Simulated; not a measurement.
# How long does r²SCAN take for Yb2LaIr3Si?

The system is a crystal of composition Yb2LaIr3Si. A run at the r²SCAN level (7 atoms, 6×6×6 k mesh) needed 72 s, on 1 thread of an Intel Xeon 6975P-C (Granite Rapids). Every run below took under five minutes.

Cell: 7 atoms, space group P4mm, edges of 5.295, 5.295 and 5.599 Å, angles of 90°, 22.43 Å³ per atom. Single points with forces and stress, run with an electronic-structure code. Settings: no spin polarisation. Each one ran with 1 thread of an Intel Xeon 6975P-C (Granite Rapids).
- PBE (plane waves to 420 eV with PAW; 4×4×4 mesh): 13 s; no gap, pressure 0.0 GPa, largest force 0.142 eV/Å
- r²SCAN (plane waves to 500 eV with PAW; 6×6×6 mesh): 72 s; no gap, pressure −2.1 GPa, largest force 0.227 eV/Å

No cost ratio is given, since the runs differ in settings.

The r²SCAN run was launched with `dft run input.yaml --threads 1 --pin off --max-ram 2560MiB --backend cpu --events-out ev --progress --plain --runs-dir out`.

Times are wall-clock times, each measured once on a shared host, where other jobs can slow it. The program was a development build of December 2026, and later builds may differ in speed. The results hold for the settings shown, and need not be converged.
